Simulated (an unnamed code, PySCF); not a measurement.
SiH4O at 7 levels of theory: results, times and hardware

SiH4O has 6 atoms, and is taken here with a charge of −1 and with spin multiplicity 2. A run at the CCSD(T)/def2-TZVPP level (129 basis functions) needed 47 s in the unnamed code, on 1 thread of an Arm Neoverse V2.

Neighbour distances: Si–O 1.80 Å, Si–H 1.53 to 1.62 Å, O–H 0.97 Å. Single points, run with the unnamed code. Settings: def2-TZVPP (129 functions); unrestricted. Each run used 1 thread of an Arm Neoverse V2.

Method   Energy (hartree)  Correlation energy (hartree)  Wall time  Notes
PBE      −366.91210        –                             3.0 s
HF       −366.12351        –                             1.5 s
B3LYP    −367.17570        –                             3.6 s
ωB97M-V  −367.08494        –                             13 s
MP2      −366.52376        −0.40024                      2.0 s      6 frozen orbitals
CCSD(T)  −366.56416        −0.44064                      47 s       6 frozen orbitals

No ratio to PBE is drawn for the higher levels, because of different settings or searches for a lower state. MP2 gives 91 % of the correlation energy of CCSD(T).

Another geometry was used too. Neighbour distances: Si–O 1.68 Å, Si–H 1.50 Å, O–H 0.98 Å. Single points, run with PySCF 2.14.0 (with in-house routines). Settings: ma-def2-TZVP (100 functions); unrestricted. Each run used 1 thread of an Intel Xeon Platinum 8488C (Sapphire Rapids).

Method       Energy (hartree)  Correlation energy (hartree)  Notes
HF           −366.16511        –                             density fitting
PBE0-D3(BJ)  −366.96972        –                             density fitting
MP2          −366.54027        −0.37514                      6 frozen orbitals
CCSD(T)      −366.58048        −0.41535                      6 frozen orbitals

No ratio to HF is drawn for PBE0-D3(BJ), MP2 or CCSD(T), because of different settings or a very short run. The highest filled level lies above zero in at least one run, where the extra charge is then held only by the finite basis. MP2 gives 90 % of the correlation energy of CCSD(T). The T1 diagnostic reaches 0.049, so coupled cluster is less dependable here than usual.

The CCSD(T)/def2-TZVPP run was launched with:
    dft run molecule.yaml --threads 1 --pin off --max-ram 3480MiB --events-out events.jsonl --progress --plain --runs-dir runs

Times are wall-clock times, each measured once on a host shared with other jobs, which makes it rough. The unnamed code was a development build of December 2026, and later builds may differ in speed. Unless noted, its times include a search for a lower state from other starts. Results belong to these settings; their convergence is not shown here.
